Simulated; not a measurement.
# What r²SCAN and MP2 cost for AlSiHOClF

AlSiHOClF (SMILES F[Si][O][AlH][Cl]) has 6 atoms, and is taken here as neutral and with spin multiplicity 1. A run at the MP2/def2-TZVPP level (202 basis functions) took 9.9 s, on 1 thread of an Intel Xeon Platinum 8259CL (Cascade Lake).

Neighbour distances include: Al–Cl 2.10 Å, Si–F 1.64 Å, Si–O 1.65 Å, Al–O 1.71 Å. Single points, computed with an electronic-structure code. Each one ran with 1 thread of an Intel Xeon Platinum 8259CL (Cascade Lake).

| Method | Basis | Energy (hartree) | Correlation energy (hartree) | HOMO–LUMO gap (eV) | Dipole (D) | Wall time | Notes |
| --- | --- | --- | --- | --- | --- | --- | --- |
| PBE0 | def2-TZVPD (221 functions) | −1167.54819 | – | 5.95 | 1.56 | 20 s | also forces |
| MP2 | def2-TZVPP (202 functions) | −1166.40952 | −0.83818 | – | – | 9.9 s | 17 frozen orbitals |
| CCSD(T) | def2-SVP (87 functions) | −1165.67218 | −0.67820 | – | – | 8.1 s | 17 frozen orbitals |

No ratio to PBE0/def2-TZVPD is drawn for MP2/def2-TZVPP or CCSD(T)/def2-SVP, since the runs differ in settings.

Another geometry was used too. Neighbour distances include: Al–Cl 2.02 Å, Si–F 1.63 Å, Si–O 1.61 Å, Al–O 1.67 Å. Single point, computed with an electronic-structure code. Settings: def2-SVP (87 functions); no search from other starts. r²SCAN-D4 took 2.7 s on 1 thread of an Intel Xeon Platinum 8259CL (Cascade Lake). Result: energy −1167.37463 hartree, HOMO–LUMO gap 4.37 eV.

The MP2/def2-TZVPP run was launched with `dft run input.yaml --threads 1 --pin off --max-ram 2610MiB --events-out events.jsonl --progress --plain --runs-dir runs`.

Each time is the wall time of a single run on a host shared with other jobs, which makes it rough. The program was a development build of December 2026, and later builds may differ in speed. Unless noted, its times include a search for a lower state from other starts. The results hold for the settings shown, and need not be converged.
